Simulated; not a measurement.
What PBE and CCSD(T) cost for C6H9F3O2

C6H9F3O2 has 20 atoms, and is taken here as neutral and with spin multiplicity 1. A run at the CCSD(T)/def2-TZVPP level finished in 43 s, on one NVIDIA H100 GPU and 4 threads of an AMD EPYC 7R13 (Zen 3).

Neighbour distances: C–F 1.33 to 1.34 Å, C–O 1.24 to 1.25 Å, C–C 1.41 to 1.55 Å, C–H 1.10 to 1.25 Å. No bond of normal length joins C2F3O2 and C4H9, which come within 1.40 Å. The geometry comes from a search for a transition state. Single points, run with an electronic-structure code. Settings: def2-TZVPP. Each run used one NVIDIA H100 GPU and 4 threads of an AMD EPYC 7R13 (Zen 3).

Method     Energy (hartree)  Dipole (D)  Wall time  Notes
PBE-D4     −683.56763        5.39        5.7 s      also forces
r²SCAN-D4  −683.96914        5.68        4.1 s      also forces
B3LYP-D4   −684.31796        5.89        4.4 s      also forces
PBE0-D4    −683.57616        5.92        5.4 s      also forces
ωB97M-V    −684.06771        6.11        5.9 s      also forces
B2PLYP     −683.81755        –           4.3 s
MP2        −682.93586        –           4.2 s
CCSD(T)    −683.06690        –           43 s

No ratio to PBE-D4 is drawn for the higher levels, because of different settings or a GPU on a shared host.

Times are wall-clock times, each measured once on a host shared with other jobs, which makes it rough. Other jobs may have used the GPU too. The times of the program are those of a development build of December 2026. Unless noted, its times include a search for a lower state from other starts. Results belong to these settings; their convergence is not shown here.
